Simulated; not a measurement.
Timings for Si22SbO48: PBE, HSE06 and more

The system is a supercell of composition Si22SbO48 with a charge of +1 per cell. A run at the HSE06 level (71 atoms, 1×1×1 shifted k mesh) finished in 87 s, on one NVIDIA H100 GPU and 2 threads of an AMD EPYC 7R13 (Zen 3).

Cell: 71 atoms, edges of 9.902, 9.902 and 10.886 Å, angles of 90°, 90° and 120°, 13.02 Å³ per atom. Single points with forces, populations and analysis of states, run with an electronic-structure code. Settings: a 1×1×1 shifted k mesh; no spin polarisation; symmetry off.

Method  Basis        Gap (eV)  Largest force (eV/Å)  Wall time  Hardware                                            Notes
PBE     PAW, 420 eV  1.12      0.425                 12 s       1 × NVIDIA H100 + 4 threads, AMD EPYC 7R13 (Zen 3)
r²SCAN  PAW, 500 eV  1.40      0.458                 24 s       1 × NVIDIA H100 + 2 threads, AMD EPYC 7R13 (Zen 3)  also fields on a grid
HSE06   PAW, 420 eV  2.53      0.668                 87 s       1 × NVIDIA H100 + 2 threads, AMD EPYC 7R13 (Zen 3)

No ratio to PBE is drawn for r²SCAN or HSE06, since the runs differ in hardware or settings. From PBE to HSE06 the gap goes from 1.12 to 2.53 eV.

The HSE06 run was launched with:
    dft run in.yaml --threads 2 --pin off --max-ram 30400MiB --runs-dir r --events-out ev --progress --plain --backend cuda --devices 0, --max-vram 18GiB

Times are wall-clock times, each measured once on a shared host, where other jobs can slow it. Other jobs may have used the GPU too. The times of the program are those of a development build of December 2026. Gaps lie between the cell's highest filled and lowest empty level on the k mesh. The 1×1×1 mesh is coarse, and a denser one would cost more. The results hold for the settings shown, and need not be converged.
